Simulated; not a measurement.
# How long does r²SCAN take for Sr4Bi?

The system is a crystal of composition Sr4Bi. A run at the r²SCAN level (10 atoms, 6×6×6 k mesh) finished in 3.2 min, on 1 thread of an Arm Neoverse V1. Every run below took under five minutes.

Cell: 10 atoms, space group I4_1/amd, edges of 8.777 Å, angles of 105.2°, 105.2° and 118.4°, 51.08 Å³ per atom. Single points with forces and stress, computed with an electronic-structure code. Settings: no spin polarisation. Hardware for each run: 1 thread of an Arm Neoverse V1.

| Method | Basis | k mesh | Gap (eV) | Pressure (GPa) | Largest force (eV/Å) | Wall time |
| --- | --- | --- | --- | --- | --- | --- |
| PBE | PAW, 420 eV | 4×4×4 | none | 0.0 | 0.008 | 36 s |
| r²SCAN | PAW, 500 eV | 6×6×6 | none | −0.1 | 0.073 | 3.2 min |

No ratio is drawn from the two times, since the runs differ in settings.

The r²SCAN run was launched with `dft run input.yaml --threads 1 --pin off --max-ram 2560MiB --backend cpu --events-out ev --progress --plain --runs-dir out`.

Each time is the wall time of a single run on a host shared with other jobs, which makes it rough. The times of the program are those of a development build of December 2026. The results hold for the settings shown, and need not be converged.
